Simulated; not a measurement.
What PBE and MP2 cost for Nb2S6

Nb2S6 has 8 atoms, and is taken here as neutral and with spin multiplicity 5, which need not be its ground state. A run at the MP2/def2-TZVP level (302 basis functions) took 37 s, on 4 threads of an Arm Neoverse V1, building on an earlier run. Every run below took under five minutes.

Neighbour distances: Nb–Nb 2.91 Å, Nb–S 2.35 to 2.50 Å, S–S 2.13 Å. Single points, run with an electronic-structure code. Settings: def2-TZVP (302 functions); unrestricted; no search from other starts; core potential; started from an earlier run. Each one ran with 4 threads of an Arm Neoverse V1.

Method      Energy (hartree)  Correlation energy (hartree)  Wall time  Notes
PBE-D4      −2502.52274       –                             16 s
r²SCAN-D4   −2503.37136       –                             44 s
PBE0-D4     −2502.61240       –                             56 s
r²SCAN0-D4  −2503.23174       –                             77 s
B2PLYP      −2502.47556       –                             54 s       30 frozen orbitals
MP2         −2499.99190       −1.77959                      37 s       30 frozen orbitals

No ratio to PBE-D4 is drawn for the higher levels, because of a start from an earlier run.

The MP2 run was launched with:
    dft run in.yaml --threads 4 --pin off --events-out ev --progress --plain --max-ram 6963MiB

Each time is the wall time of a single run on a host shared with other jobs, which makes it rough. The times of the program are those of a development build of December 2026. Results belong to these settings; their convergence is not shown here.
